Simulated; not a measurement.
# CH6BSi at 2 levels of theory: results, times and hardware

CH6BSi has 9 atoms, and is taken here with a charge of +1 and with spin multiplicity 1. A run at the r²SCAN-D4/def2-SVP level (76 basis functions) needed 3.6 s, on 1 thread of an Intel Xeon at 2.5 GHz (Skylake/Cascade Lake).

Neighbour distances: B–C 1.55 Å, Si–H 1.49 Å, C–H 1.09 to 1.13 Å, B–H 1.17 Å. No bond of normal length joins CH5B and SiH, which come within 2.01 Å. Single points, computed with an electronic-structure code. Each one ran with 1 thread of an Intel Xeon at 2.5 GHz (Skylake/Cascade Lake).

| Method | Basis | Energy (hartree) | Wall time | Notes |
| --- | --- | --- | --- | --- |
| r²SCAN-D4 | def2-SVP (76 functions) | −355.42109 | 3.6 s | no search from other starts |
| HF | STO-3G (25 functions) | −350.58340 | 0.57 s |  |

No cost ratio is given, since the runs differ in settings.

The r²SCAN-D4/def2-SVP run was launched with `dft run input.yaml --threads 1 --pin off --max-ram 2610MiB --events-out events.jsonl --progress --plain --runs-dir runs`.

Each time is the wall time of a single run on a shared host, where other jobs can slow it. The times of the program are those of a development build of December 2026. Unless noted, its times include a search for a lower state from other starts. Results belong to these settings; their convergence is not shown here.
